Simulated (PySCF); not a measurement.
# How long does PBE0 take for C10H24O2Si3?

C10H24O2Si3 (SMILES C=C[Si](C=C)(O[Si](C)(C)C)O[Si](C)(C)C) has 39 atoms, and is taken here as neutral and with spin multiplicity 1. An NMR calculation at the PBE0/pcSseg-1 level (396 basis functions) took 2.7 min in PySCF, on 2 threads of an Intel Xeon Platinum 8488C (Sapphire Rapids). Every run below took under five minutes.

Neighbour distances: Si–O 1.65 to 1.68 Å, Si–C 1.86 to 1.88 Å, C–C 1.34 Å, C–H 1.10 Å. NMR calculations, computed with PySCF 2.14.0 (with in-house routines). Settings: pcSseg-1 (396 functions); density fitting. Each run used 2 threads of an Intel Xeon Platinum 8488C (Sapphire Rapids).
- PBE0 (also fields on a grid): 2.7 min; mean C shielding 125.0 ppm, mean H shielding 29.56 ppm, HOMO–LUMO gap 7.32 eV
- ωB97X-D: 3.2 min; mean C shielding 124.9 ppm, mean H shielding 29.68 ppm, HOMO–LUMO gap 10.99 eV

No ratio is drawn from the two times, since the runs differ in settings.

Times are wall-clock times, each measured once on a shared host, where other jobs can slow it. Results belong to these settings; their convergence is not shown here.
